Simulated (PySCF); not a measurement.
# C3H6BNSi: results and run times by method

C3H6BNSi has 12 atoms, and is taken here as neutral and with spin multiplicity 1. An NMR calculation at the B3LYP/pcSseg-1 level (139 basis functions) finished in 18 s in PySCF, on 1 thread of an Arm Neoverse V1. Every run below took under a minute.

Neighbour distances include: Si–C 1.86 to 1.87 Å, C–N 1.16 Å, C–C 1.35 Å, B–C 1.55 Å. NMR calculations, computed with PySCF 2.14.0 (with in-house routines). Settings: pcSseg-1 (139 functions); density fitting. Each run used 1 thread of an Arm Neoverse V1.
- KT3: 20 s; mean C shielding 44.9 ppm, mean H shielding 25.12 ppm, HOMO–LUMO gap 4.21 eV
- PBE: 20 s; mean C shielding 29.8 ppm, mean H shielding 24.67 ppm, HOMO–LUMO gap 3.99 eV
- B3LYP: 18 s; mean C shielding 27.4 ppm, mean H shielding 25.06 ppm, HOMO–LUMO gap 5.89 eV
- BHandHLYP: 16 s; mean C shielding 30.4 ppm, mean H shielding 25.18 ppm, HOMO–LUMO gap 8.40 eV
- PBE0: 21 s; mean C shielding 32.1 ppm, mean H shielding 24.79 ppm, HOMO–LUMO gap 6.29 eV

With matching settings and hardware, PBE0 took about 1.1 times as long as PBE.

Times are wall-clock times, each measured once on a shared host, where other jobs can slow it. The results hold for the settings shown, and need not be converged.
